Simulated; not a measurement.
# How long does r²SCAN take for InAlNH2Cl?

InAlNH2Cl has 6 atoms, and is taken here as neutral and with spin multiplicity 1. A run at the r²SCAN-D4/def2-SVP level (86 basis functions) needed 1.6 s, on 1 thread of an Intel Xeon 6975P-C (Granite Rapids). Every run below took under ten seconds.

Neighbour distances include: In–Cl 2.69 Å, In–Al 3.01 Å, In–N 2.60 Å, Al–Cl 2.27 Å. Single points, run with an electronic-structure code. Hardware for each run: 1 thread of an Intel Xeon 6975P-C (Granite Rapids).
- r²SCAN-D4 (def2-SVP, 86 functions; no search from other starts; core potential): 1.6 s; energy −948.54105 hartree, HOMO–LUMO gap 1.45 eV
- HF (STO-3G, 52 functions): 0.54 s; energy −6431.43115 hartree

No cost ratio is given, since the runs differ in settings.

The r²SCAN-D4/def2-SVP run was launched with `dft run input.yaml --threads 1 --pin off --max-ram 2610MiB --events-out events.jsonl --progress --plain --runs-dir runs`.

Times are wall-clock times, each measured once on a shared host, where other jobs can slow it. The times of the program are those of a development build of December 2026. Unless noted, its times include a search for a lower state from other starts. Results belong to these settings; their convergence is not shown here.
